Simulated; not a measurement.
# Na3CuO2: results and run times by method

The system is a crystal of composition Na3CuO2. A relaxation of cell and atoms at the r²SCAN+rVV10 level (6 atoms, 8×8×8 k mesh) took 2.9 min, on 2 threads of an Arm Neoverse V1.

Starting cell: 6 atoms, space group Immm, edges of 6.444 Å, angles of 151.6°, 136.8° and 52.5°, 14.44 Å³ per atom. Relaxation of cell and atoms, computed with an electronic-structure code. Further output: fields on a grid. Settings: plane waves to 500 eV with PAW; an 8×8×8 k mesh; no spin polarisation. r²SCAN+rVV10 took 2.9 min on 2 threads of an Arm Neoverse V1. Result: relaxed volume 14.00 Å³/atom, no gap.

Starting cell: 6 atoms, space group P1, edges of 6.547, 6.496 and 6.538 Å, angles of 151.7°, 137.9° and 51.8°, 14.62 Å³ per atom. Relaxation of cell and atoms, run with an electronic-structure code. Further output: fields on a grid. Settings: plane waves to 420 eV with PAW; a 6×6×6 k mesh; no spin polarisation. PBEsol took 16 min on 2 threads of an Arm Neoverse V1. Result: relaxed volume 14.84 Å³/atom, gap 1.57 eV.

The r²SCAN+rVV10 run was launched with `dft run input.yaml --threads 2 --pin off --max-ram 2211MiB --backend cpu --events-out ev --progress --plain --runs-dir out`.

Times are wall-clock times, each measured once on a shared host, where other jobs can slow it. The program was a development build of December 2026, and later builds may differ in speed. Gaps are read on the k mesh, which can miss the band edges. The results hold for the settings shown, and need not be converged.
